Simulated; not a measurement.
How long does HSE06 take for Al31P32?

The system is a supercell of composition Al31P32. A run at the HSE06 level (63 atoms, 1×1×1 shifted k mesh) finished in 32 s, on one NVIDIA GB300 GPU and 8 threads of an Arm Neoverse V2.

Cell: 63 atoms, edges of 10.940 Å, angles of 90°, 20.78 Å³ per atom. Single points with forces, populations and analysis of states, computed with an electronic-structure code. Settings: a 1×1×1 shifted k mesh; spin-polarised; symmetry off; total moment held. Hardware for each run: one NVIDIA GB300 GPU and 8 threads of an Arm Neoverse V2.

Method  Basis        Gap (eV)  Largest force (eV/Å)  Net moment (μB)  Wall time
r²SCAN  PAW, 500 eV  0.74      0.156                 1.00             8.2 s
HSE06   PAW, 420 eV  –         0.130                 –                32 s

No cost ratio is given, since the runs differ in settings. At one k point in this cell, the results of HSE06 may be off.

The HSE06 run was launched with:
    dft run in.yaml --threads 8 --pin off --max-ram 118750MiB --runs-dir r --events-out ev --progress --plain --backend cuda --devices 0,

Each time is the wall time of a single run on a host shared with other jobs, which makes it rough. Other jobs may have used the GPU too. The program was a development build of December 2026, and later builds may differ in speed. With spin, its times can include a search for a lower state. Gaps lie between the cell's highest filled and lowest empty level on the k mesh. Some runs may not have reached the lowest state. The results hold for the settings shown, and need not be converged.
